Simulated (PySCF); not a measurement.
# Timings for C5H6N2: mPW1PW91 and PBE0

C5H6N2 (SMILES [H]N=CC=CCC#N) has 13 atoms, and is taken here as neutral and with spin multiplicity 1. An NMR calculation at the PBE0/pcSseg-1 level (149 basis functions) took 19 s in PySCF, on 1 thread of an Arm Neoverse V1. Every run below took under a minute.

Neighbour distances: C–N 1.14 to 1.26 Å, C–C 1.33 to 1.50 Å, N–H 1.02 Å, C–H 1.08 to 1.10 Å. NMR calculations, run with PySCF 2.14.0 (with in-house routines). Settings: density fitting.
- PBE0 (pcSseg-1, 149 functions; also field gradients and fields on a grid): 19 s on 1 thread of an Arm Neoverse V1; mean C shielding 67.5 ppm, mean H shielding 25.50 ppm, HOMO–LUMO gap 6.10 eV
- mPW1PW91 (pcSseg-0, 75 functions): 7.6 s on 1 thread of an Intel Xeon at 2.7 GHz; mean C shielding 70.1 ppm, mean H shielding 26.72 ppm, HOMO–LUMO gap 5.70 eV

No ratio is drawn from the two times, since the runs differ in hardware and settings.

Times are wall-clock times, each measured once on a host shared with other jobs, which makes it rough. Results belong to these settings; their convergence is not shown here.
